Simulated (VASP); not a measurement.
Li2Ge2N3 at 2 levels of theory: results, times and hardware

The system is a crystal of composition Li2Ge2N3. A run at the r²SCAN level (14 atoms, 6×6×6 k mesh) finished in 73 min in VASP, with 1 MPI rank on an AMD EPYC (Zen 5).

Cell: 14 atoms, space group Cmc2_1, edges of 5.758, 5.758 and 5.925 Å, angles of 90°, 90° and 62°, 12.38 Å³ per atom. Single points with forces and stress, run with VASP 6.6.1. Settings: a 6×6×6 k mesh; no spin polarisation.

Method  Basis                         Gap (eV)  Pressure (GPa)  Largest force (eV/Å)  Wall time  Hardware                           Notes
PBE     PAW (Ge_d, Li_sv, N), 750 eV  none      −0.2            0.017                 20 min     1 MPI rank, AMD EPYC 9R14 (Zen 4)  also fields on a grid
r²SCAN  PAW (Ge_d, Li_sv, N), 830 eV  none      −3.6            0.229                 73 min     1 MPI rank, AMD EPYC (Zen 5)

No cost ratio is given, since the runs differ in hardware and settings. The time of r²SCAN includes a first step with PBE, which took 16 min.

Each step of the r²SCAN run was launched with:
    mpirun -np 1 vasp_std > vasp.out

Each time is the wall time of a single run on a shared host, where other jobs can slow it. The results hold for the settings shown, and need not be converged.
